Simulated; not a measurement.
# Timings for BGeSiH2: r²SCAN, CCSD(T) and more

BGeSiH2 (SMILES B[Si]#[Ge]) has 5 atoms, and is taken here as neutral and with spin multiplicity 2. A run at the CCSD(T)/def2-SVP level (74 basis functions) needed 23 s, on 1 thread of an Intel Xeon Platinum 8488C (Sapphire Rapids). Every run below took under a minute.

Neighbour distances: Ge–Si 2.27 Å, B–Si 1.93 Å, B–H 1.21 Å. Single points, computed with an electronic-structure code. Settings: unrestricted. Each run used 1 thread of an Intel Xeon Platinum 8488C (Sapphire Rapids).

| Method | Basis | Energy (hartree) | Correlation energy (hartree) | Wall time | Notes |
| --- | --- | --- | --- | --- | --- |
| MP2 | def2-TZVPP (149 functions) | −2390.46919 | −0.40246 | 38 s | 15 frozen orbitals |
| CCSD(T) | def2-SVP (74 functions) | −2390.08220 | −0.40693 | 23 s | 15 frozen orbitals |

No cost ratio is given, since the runs differ in settings. ⟨S²⟩ of the unrestricted determinant reaches 1.39, against 0.75 for a pure spin state. The T1 diagnostic reaches 0.051, so coupled cluster is less dependable here than usual.

Another geometry was used too. Neighbour distances: Ge–Si 2.22 Å, B–Si 1.89 Å, B–H 1.18 Å. Single point, computed with an electronic-structure code. Settings: def2-SVP (74 functions); unrestricted; no search from other starts. r²SCAN-D4 took 3.3 s on 1 thread of an Intel Xeon Platinum 8488C (Sapphire Rapids). Result: energy −2392.02305 hartree.

The CCSD(T)/def2-SVP run was launched with `dft run input.yaml --threads 1 --pin off --max-ram 2610MiB --events-out events.jsonl --progress --plain --runs-dir runs`.

Each time is the wall time of a single run on a host shared with other jobs, which makes it rough. The times of the program are those of a development build of December 2026. Unless noted, its times include a search for a lower state from other starts. Results belong to these settings; their convergence is not shown here.
